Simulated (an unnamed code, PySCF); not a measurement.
# Timings for C4H10AlNS: r²SCAN, CCSD(T) and more

C4H10AlNS (SMILES C=C[N](C)[AlH][S]C) has 17 atoms, and is taken here as neutral and with spin multiplicity 1. A run at the CCSD(T)/def2-SVP level (156 basis functions) finished in 35 s in the unnamed code, on 4 threads of an Arm Neoverse V2.

Neighbour distances include: Al–S 2.19 Å, C–S 1.85 Å, Al–N 1.81 Å, C–N 1.40 to 1.46 Å. Single points, computed with the unnamed code. Hardware for each run: 4 threads of an Arm Neoverse V2.

| Method | Basis | Energy (hartree) | Correlation energy (hartree) | Wall time | Notes |
| --- | --- | --- | --- | --- | --- |
| MP2 | def2-TZVPP (379 functions) | −852.46975 | −1.13931 | 10 s | 15 frozen orbitals |
| CCSD(T) | def2-SVP (156 functions) | −851.89973 | −1.02745 | 35 s | 15 frozen orbitals |

No ratio is drawn from the two times, since the runs differ in settings.

Another geometry was used too. Neighbour distances include: Al–S 2.20 Å, C–S 1.84 Å, Al–N 1.83 Å, C–N 1.38 to 1.45 Å. NMR calculation with field gradients, computed with PySCF 2.14.0 (with in-house routines). Settings: pcSseg-1 (183 functions); density fitting; PBE0. Result: mean C shielding 114.9 ppm, mean H shielding 28.26 ppm, HOMO–LUMO gap 5.17 eV.

Neighbour distances include: Al–S 2.20 Å, C–S 1.84 Å, Al–N 1.83 Å, C–N 1.38 to 1.45 Å. Single point, run with the unnamed code. Settings: def2-SVP (156 functions); no search from other starts. r²SCAN-D4 took 2.3 s on 4 threads of an Arm Neoverse V2. Result: energy −853.30208 hartree.

The CCSD(T)/def2-SVP run was launched with `dft run input.yaml --threads 4 --pin off --max-ram 7830MiB --events-out events.jsonl --progress --plain --runs-dir runs`.

Each time is the wall time of a single run on a host shared with other jobs, which makes it rough. The unnamed code was a development build of December 2026, and later builds may differ in speed. Unless noted, its times include a search for a lower state from other starts. The results hold for the settings shown, and need not be converged.
